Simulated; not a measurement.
# GeSiS at 11 levels of theory: results, times and hardware

GeSiS has 3 atoms, and is taken here as neutral and with spin multiplicity 5, which need not be its ground state. A run at the CCSDT(Q)/cc-pVDZ level (63 basis functions) took 4.3 min, on 1 thread of an Arm Neoverse N1.

Neighbour distances: Ge–Si 2.31 Å, Si–S 1.94 Å. Single points, run with an electronic-structure code. Each run used 1 thread of an Arm Neoverse N1.

| Method | Basis | Energy (hartree) | Correlation energy (hartree) | Wall time | Notes |
| --- | --- | --- | --- | --- | --- |
| PBE | cc-pVDZ (63 functions) | −2763.86034 | – | 54 s | unrestricted |
| r²SCAN | cc-pVDZ (63 functions) | −2764.42390 | – | 2.9 min | unrestricted |
| HF | cc-pVDZ (63 functions) | −2761.66916 | – | 20 s | unrestricted |
| B3LYP | cc-pVDZ (63 functions) | −2764.55667 | – | 73 s | unrestricted |
| PBE0 | cc-pVDZ (63 functions) | −2763.96408 | – | 70 s | unrestricted |
| ωB97M-V | cc-pVDZ (63 functions) | −2764.32349 | – | 2.4 min | unrestricted |
| B2PLYP | cc-pVDZ (63 functions) | −2763.79358 | – | 67 s | 24 frozen orbitals; unrestricted |
| RPA@PBE | cc-pVDZ (63 functions) | −2762.06865 | −0.45783 | 57 s | 24 frozen orbitals; unrestricted |
| CCSD(T) | cc-pVDZ (63 functions) | −2761.94658 | −0.28356 | 2.3 min | 24 frozen orbitals; unrestricted |
| CCSDT | STO-3G (36 functions) | −2730.40258 | −0.09821 | 29 s | 24 frozen orbitals; restricted open-shell; also forces |
| CCSDT(Q) | cc-pVDZ (63 functions) | −2761.95010 | −0.28708 | 4.3 min | 24 frozen orbitals; unrestricted |

No ratio to PBE/cc-pVDZ is drawn for the higher levels, because of different settings or searches for a lower state. Some correlated runs don't start from the lowest Hartree–Fock determinant. CCSDT(Q)/cc-pVDZ lies 3.52 millihartree below CCSD(T)/cc-pVDZ.

The CCSDT(Q)/cc-pVDZ run was launched with `dft run in.yaml --threads 1 --pin off --events-out ev --progress --plain --max-ram 2393MiB`.

Each time is the wall time of a single run on a host shared with other jobs, which makes it rough. The program was a development build of December 2026, and later builds may differ in speed. Unless noted, its times include a search for a lower state from other starts. The results hold for the settings shown, and need not be converged.
